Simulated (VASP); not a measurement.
TlGaH2: results and run times by method

The system is a crystal of composition TlGaH2. A run at the PBE0 level (8 atoms, 3×3×3 k mesh) finished in 34 min in VASP, with 1 MPI rank on an Intel Xeon.

Cell: 8 atoms, space group I4/mcm, edges of 5.495, 5.505 and 5.505 Å, angles of 104.4°, 119.9° and 60.1°, 15.63 Å³ per atom. Single points with forces and stress, computed with VASP 6.6.1. Settings: no spin polarisation.

Method  Basis                        k mesh  Gap (eV)  Pressure (GPa)  Largest force (eV/Å)  Wall time  Hardware                      Notes
PBE     PAW (Ga_d, H, Tl_d), 500 eV  8×7×7   none      2.5             0.530                 8.7 min    1 MPI rank, AMD EPYC (Zen 5)  symmetry off
PBE0    PAW (Ga_d, H, Tl_d), 400 eV  3×3×3   none      1.4             1.194                 34 min     1 MPI rank, Intel Xeon        also fields on a grid

No cost ratio is given, since the runs differ in hardware and settings. The forces show that the atoms are well away from equilibrium. The time of PBE0 includes a first step with PBE, which took 17 s.

Each step of the PBE0 run was launched with:
    mpirun -np 1 vasp_std > vasp.out

Each time is the wall time of a single run on a shared host, where other jobs can slow it. The 3×3×3 mesh is coarse, and a denser one would cost more. The results hold for the settings shown, and need not be converged.
